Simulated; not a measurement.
# C2HLi at 2 levels of theory: results, times and hardware

C2HLi (SMILES [Li][C]#C) has 4 atoms, and is taken here as neutral and with spin multiplicity 3, which need not be its ground state. A run at the PBE0/def2-TZVPD level (100 basis functions) took 22 s, on 1 thread of an Intel Xeon Platinum 8259CL (Cascade Lake). Every run below took under a minute.

Neighbour distances: C–C 1.24 Å, Li–C 1.90 Å, C–H 1.08 Å. Single point, run with an electronic-structure code. Settings: def2-TZVPD (100 functions); unrestricted. PBE0 took 22 s on 1 thread of an Intel Xeon Platinum 8259CL (Cascade Lake). Result: energy −84.00439 hartree.

Another geometry was used too. Neighbour distances: C–C 1.21 Å, Li–C 1.84 Å, C–H 1.06 Å. Single point, run with an electronic-structure code. Settings: def2-SVP (42 functions); unrestricted; no search from other starts. r²SCAN-D4 took 8.1 s on 1 thread of an Arm Neoverse V2. Result: energy −83.96474 hartree.

The PBE0/def2-TZVPD run was launched with `dft run input.yaml --threads 1 --pin off --max-ram 2610MiB --events-out events.jsonl --progress --plain --runs-dir runs`.

Each time is the wall time of a single run on a shared host, where other jobs can slow it. The program was a development build of December 2026, and later builds may differ in speed. Unless noted, its times include a search for a lower state from other starts. The results hold for the settings shown, and need not be converged.
